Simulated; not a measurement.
LaAuO2 at 4 levels of theory: results, times and hardware

The system is a crystal of composition LaAuO2. A run at the HSE06 level (8 atoms, 6×6×2 k mesh) finished in 2.3 min, on 4 threads of an Arm Neoverse V2. Every run below took under five minutes.

Cell: 8 atoms, space group P6_3/mmc, edges of 3.881, 3.881 and 11.890 Å, angles of 90°, 90° and 120°, 19.39 Å³ per atom. Single points with forces and stress, computed with an electronic-structure code. Settings: no spin polarisation.

Method  Basis        k mesh   Gap (eV)  Pressure (GPa)  Largest force (eV/Å)  Wall time  Hardware                    Notes
PBE     PAW, 420 eV  12×12×2  2.58      1.7             0.147                 7.5 s      4 threads, Arm Neoverse V2  also bands on a path
r²SCAN  PAW, 500 eV  6×6×2    2.88      0.0             0.000                 8.8 s      2 threads, Arm Neoverse V1
HSE06   PAW, 420 eV  6×6×2    3.74      −0.3            0.047                 2.3 min    4 threads, Arm Neoverse V2  also bands on a path and fields on a grid
PBE0    PAW, 420 eV  6×6×2    4.45      −0.2            0.044                 2.3 min    4 threads, Arm Neoverse V2  also bands on a path and fields on a grid

No ratio to PBE is drawn for r²SCAN, HSE06 or PBE0, since the runs differ in hardware or settings.

Starting cell: 8 atoms, space group P6_3/mmc, edges of 3.899, 3.899 and 11.967 Å, angles of 90°, 90° and 120°, 19.70 Å³ per atom. Relaxation of cell and atoms, computed with an electronic-structure code. Further output: fields on a grid. Settings: plane waves to 500 eV with PAW; a 12×12×2 k mesh; no spin polarisation. r²SCAN took 53 s on 4 threads of an Arm Neoverse V2. Result: relaxed volume 19.39 Å³/atom, gap 2.88 eV.

The HSE06 run was launched with:
    dft run input.yaml --threads 4 --pin off --max-ram 5529MiB --backend cpu --events-out ev --progress --plain --runs-dir out

Times are wall-clock times, each measured once on a shared host, where other jobs can slow it. The program was a development build of December 2026, and later builds may differ in speed. Gaps are read on the k mesh, which can miss the band edges. The results hold for the settings shown, and need not be converged.
